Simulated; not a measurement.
# What HF and r²SCAN cost for AlBGeH4

AlBGeH4 has 7 atoms, and is taken here as neutral and with spin multiplicity 3, which need not be its ground state. A run at the r²SCAN-D4/def2-SVP level (84 basis functions) took 5.4 s, on 1 thread of an Arm Neoverse V1.

Neighbour distances include: Al–Ge 2.44 Å, B–Ge 2.54 Å, Al–B 2.03 Å, Ge–H 1.68 Å. Single points, computed with an electronic-structure code. Settings: unrestricted. Each run used 1 thread of an Arm Neoverse V1.
- r²SCAN-D4 (def2-SVP, 84 functions; no search from other starts): 5.4 s; energy −2346.17546 hartree
- HF (STO-3G, 36 functions): 0.38 s; energy −2317.31350 hartree

No cost ratio is given, since the runs differ in settings.

The r²SCAN-D4/def2-SVP run was launched with `dft run input.yaml --threads 1 --pin off --max-ram 2610MiB --events-out events.jsonl --progress --plain --runs-dir runs`.

Times are wall-clock times, each measured once on a shared host, where other jobs can slow it. The program was a development build of December 2026, and later builds may differ in speed. Unless noted, its times include a search for a lower state from other starts. Results belong to these settings; their convergence is not shown here.
